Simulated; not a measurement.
# Cu20: results and run times by method

The system is a slab of composition Cu20. A run at the r²SCAN+rVV10 level (20 atoms, 12×12×1 k mesh) finished in 22 s, on one NVIDIA H100 GPU and 4 threads of an AMD EPYC 7R13 (Zen 3).

Starting cell: 20 atoms, edges of 9.571, 3.617 and 28.103 Å, angles of 90°, 90° and 100.9°. Relaxation of the atoms, run with an electronic-structure code. Settings: plane waves to 420 eV with PAW (an earlier set); a 10×10×1 k mesh; no spin polarisation. PBE took 49 s on one NVIDIA H100 GPU and 4 threads of an AMD EPYC 7R13 (Zen 3). Result: no gap.

Another structure of this composition: 20 atoms, edges of 9.443, 3.569 and 26.753 Å, angles of 90°, 90° and 100.9°. Single point with forces, run with an electronic-structure code. Settings: plane waves to 500 eV with PAW (an earlier set); a 12×12×1 k mesh; no spin polarisation. r²SCAN+rVV10 took 22 s on one NVIDIA H100 GPU and 4 threads of an AMD EPYC 7R13 (Zen 3). Result: no gap, largest force 1.026 eV/Å.

The forces show that the atoms are well away from equilibrium.

Each time is the wall time of a single run on a shared host, where other jobs can slow it. Other jobs may have used the GPU too. The times of the program are those of a development build of December 2026. The results hold for the settings shown, and need not be converged.
